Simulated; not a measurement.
# Timings for BSiOCl: PBE, CCSD(T) and more

BSiOCl (SMILES O=[Si]=BCl) has 4 atoms, and is taken here as neutral and with spin multiplicity 1. A run at the CCSD(T)/def2-TZVPP level (146 basis functions) needed 15 s, on 2 threads of an Arm Neoverse V2. Every run below took under a minute.

Neighbour distances: Si–O 1.52 Å, B–Cl 1.70 Å, B–Si 2.22 Å. Single points, computed with an electronic-structure code. Settings: def2-TZVPP (146 functions). Each run used 2 threads of an Arm Neoverse V2.

| Method | Energy (hartree) | Correlation energy (hartree) | HOMO–LUMO gap (eV) | Wall time | Notes |
| --- | --- | --- | --- | --- | --- |
| PBE-D4 | −849.33891 | – | – | 1.4 s |  |
| r²SCAN-D4 | −849.66806 | – | – | 2.7 s |  |
| B3LYP-D4 | −849.82000 | – | – | 1.8 s |  |
| PBE0-D4 | −849.38617 | – | 3.27 | 1.6 s |  |
| ωB97M-V | −849.70998 | – | – | 5.0 s |  |
| CCSD(T) | −848.64952 | −0.67587 | – | 15 s | 12 frozen orbitals |

At the same numerical settings on the same kind of machine, r²SCAN-D4 took about 1.9 times as long as PBE-D4, ωB97M-V about 3.6 times and CCSD(T) about 10 times.

The CCSD(T) run was launched with `dft run in.yaml --threads 2 --pin off --events-out ev --progress --plain --max-ram 4352MiB`.

Times are wall-clock times, each measured once on a host shared with other jobs, which makes it rough. The program was a development build of December 2026, and later builds may differ in speed. Unless noted, its times include a search for a lower state from other starts. The results hold for the settings shown, and need not be converged.
